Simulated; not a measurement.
# What PBE and CCSD(T) cost for C2H7NSi

C2H7NSi (SMILES C#N.C[SiH3]) has 11 atoms, and is taken here as neutral and with spin multiplicity 1. A run at the CCSD(T)/def2-TZVPPD level (278 basis functions) finished in 41 s, on 4 threads of an AMD EPYC 9R45 (Zen 5). Every run below took under a minute.

Neighbour distances: Si–C 1.87 Å, C–N 1.15 Å, Si–H 1.49 Å, C–H 1.07 to 1.09 Å. No bond of normal length joins CHN and CH6Si, which come within 2.77 Å. Single points, computed with an electronic-structure code. Each one ran with 4 threads of an AMD EPYC 9R45 (Zen 5).

| Method | Basis | Energy (hartree) | Correlation energy (hartree) | HOMO–LUMO gap (eV) | Wall time | Notes |
| --- | --- | --- | --- | --- | --- | --- |
| BLYP-D4 | def2-TZVPPD (278 functions) | −424.64970 | – | – | 1.0 s |  |
| PBE-D4 | def2-TZVPPD (278 functions) | −424.36417 | – | – | 0.95 s |  |
| B97M-V | def2-TZVPPD (278 functions) | −424.61190 | – | – | 2.8 s |  |
| r²SCAN-D4 | def2-TZVPPD (278 functions) | −424.58239 | – | – | 1.5 s |  |
| HF | STO-3G (31 functions) | −418.17932 | – | – | 0.10 s |  |
| B3LYP-D4 | def2-TZVPPD (278 functions) | −424.73722 | – | – | 1.3 s |  |
| PBE0-D4 | def2-TZVPPD (278 functions) | −424.40463 | – | 9.13 | 1.2 s |  |
| ωB97M-V | def2-TZVPPD (278 functions) | −424.60364 | – | – | 2.9 s |  |
| B2PLYP | def2-TZVPPD (278 functions) | −424.46005 | – | – | 2.5 s | 8 frozen orbitals |
| MP2 | def2-QZVPPD (496 functions) | −423.95693 | −0.70803 | – | 10 s | 8 frozen orbitals |
| CCSD(T) | def2-TZVPPD (278 functions) | −423.97351 | −0.73938 | – | 41 s | 8 frozen orbitals |

With matching settings and hardware, ωB97M-V/def2-TZVPPD took about 2.9 times as long as BLYP-D4/def2-TZVPPD, B2PLYP/def2-TZVPPD about 2.5 times and CCSD(T)/def2-TZVPPD about 41 times. No ratio to BLYP-D4/def2-TZVPPD is drawn for MP2/def2-QZVPPD, since the runs differ in settings.

The CCSD(T)/def2-TZVPPD run was launched with `dft run in.yaml --threads 4 --pin off --events-out ev --progress --plain --max-ram 9574MiB`.

Each time is the wall time of a single run on a host shared with other jobs, which makes it rough. The times of the program are those of a development build of December 2026. Unless noted, its times include a search for a lower state from other starts. Results belong to these settings; their convergence is not shown here.
